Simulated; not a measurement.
How long does CCSDT(Q) take for MoHO?

MoHO has 3 atoms, and is taken here as neutral and with spin multiplicity 6, which need not be its ground state. A run at the CCSDT(Q)/def2-TZVPP level (101 basis functions) took 87 s, on one NVIDIA H100 GPU and 2 threads of an AMD EPYC 7R13 (Zen 3). Every run below took under five minutes.

Neighbour distances: Mo–O 1.66 Å, Mo–H 1.74 Å. Single points, run with an electronic-structure code. Settings: unrestricted; core potential.

Method    Basis                       Energy (hartree)  Correlation energy (hartree)  Wall time  Hardware                                            Notes
PBE       def2-TZVPP (101 functions)  −143.83896        –                             5.5 s      1 × NVIDIA H100 + 2 threads, AMD EPYC 7R13 (Zen 3)
r²SCAN    def2-TZVPP (101 functions)  −143.89348        –                             12 s       1 × NVIDIA H100 + 2 threads, AMD EPYC 7R13 (Zen 3)
HF        def2-TZVPP (101 functions)  −142.90126        –                             6.5 s      1 thread, AMD EPYC 7R13 (Zen 3)
B3LYP     def2-TZVPP (101 functions)  −143.90285        –                             12 s       1 × NVIDIA H100 + 2 threads, AMD EPYC 7R13 (Zen 3)
PBE0      def2-TZVPP (101 functions)  −143.78999        –                             16 s       1 × NVIDIA H100 + 2 threads, AMD EPYC 7R13 (Zen 3)
ωB97M-V   def2-TZVPP (101 functions)  −143.74956        –                             23 s       1 × NVIDIA H100 + 2 threads, AMD EPYC 7R13 (Zen 3)
B2PLYP    def2-TZVPP (101 functions)  −143.63376        –                             29 s       1 × NVIDIA H100 + 2 threads, AMD EPYC 7R13 (Zen 3)  5 frozen orbitals
RPA@PBE   def2-TZVPP (101 functions)  −143.47683        −0.65473                      19 s       1 × NVIDIA H100 + 2 threads, AMD EPYC 7R13 (Zen 3)  5 frozen orbitals
CCSD(T)   def2-TZVPP (101 functions)  −143.28900        −0.41421                      30 s       1 × NVIDIA H100 + 2 threads, AMD EPYC 7R13 (Zen 3)  5 frozen orbitals
CCSD(T)   def2-QZVPP (168 functions)  −143.32069        −0.43911                      2.1 min    1 × NVIDIA H100 + 2 threads, AMD EPYC 7R13 (Zen 3)  5 frozen orbitals
CCSDT(Q)  def2-TZVPP (101 functions)  −143.29343        −0.41864                      87 s       1 × NVIDIA H100 + 2 threads, AMD EPYC 7R13 (Zen 3)  5 frozen orbitals

No ratio to PBE/def2-TZVPP is drawn for the higher levels, because of different settings or searches for a lower state. Some correlated runs don't start from the lowest Hartree–Fock determinant. CCSDT(Q)/def2-TZVPP lies 4.43 millihartree below CCSD(T)/def2-TZVPP. The T1 diagnostic reaches 0.077, so coupled cluster is less dependable here than usual.

The CCSDT(Q)/def2-TZVPP run was launched with:
    dft run in.yaml --threads 2 --pin off --events-out ev --progress --plain --max-ram 24576MiB --backend cuda --devices 0, --max-vram 18GiB

Times are wall-clock times, each measured once on a shared host, where other jobs can slow it. Other jobs may have used the GPU too. The times of the program are those of a development build of December 2026. Unless noted, its times include a search for a lower state from other starts. Results belong to these settings; their convergence is not shown here.
